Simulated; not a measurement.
# Si2OBrF at 2 levels of theory: results, times and hardware

Si2OBrF (SMILES O=[Si](Br)[Si]F) has 5 atoms, and is taken here as neutral and with spin multiplicity 3, which need not be its ground state. A run at the r²SCAN-D4/def2-SVP level (96 basis functions) needed 13 s, on 1 thread of an AMD EPYC (Zen 3).

Neighbour distances: Si–Br 2.26 Å, Si–Si 2.24 Å, Si–F 1.64 Å, Si–O 1.51 Å. Single points, computed with an electronic-structure code. Settings: unrestricted. Hardware for each run: 1 thread of an AMD EPYC (Zen 3).
- r²SCAN-D4 (def2-SVP, 96 functions; no search from other starts): 13 s; energy −3327.45960 hartree
- HF (STO-3G, 46 functions): 12 s; energy −3287.68981 hartree

No ratio is drawn from the two times, since the runs differ in settings. ⟨S²⟩ of the unrestricted determinant reaches 2.44, against 2.00 for a pure spin state.

The r²SCAN-D4/def2-SVP run was launched with `dft run input.yaml --threads 1 --pin off --max-ram 2610MiB --events-out events.jsonl --progress --plain --runs-dir runs`.

Times are wall-clock times, each measured once on a host shared with other jobs, which makes it rough. The program was a development build of December 2026, and later builds may differ in speed. Unless noted, its times include a search for a lower state from other starts. The results hold for the settings shown, and need not be converged.
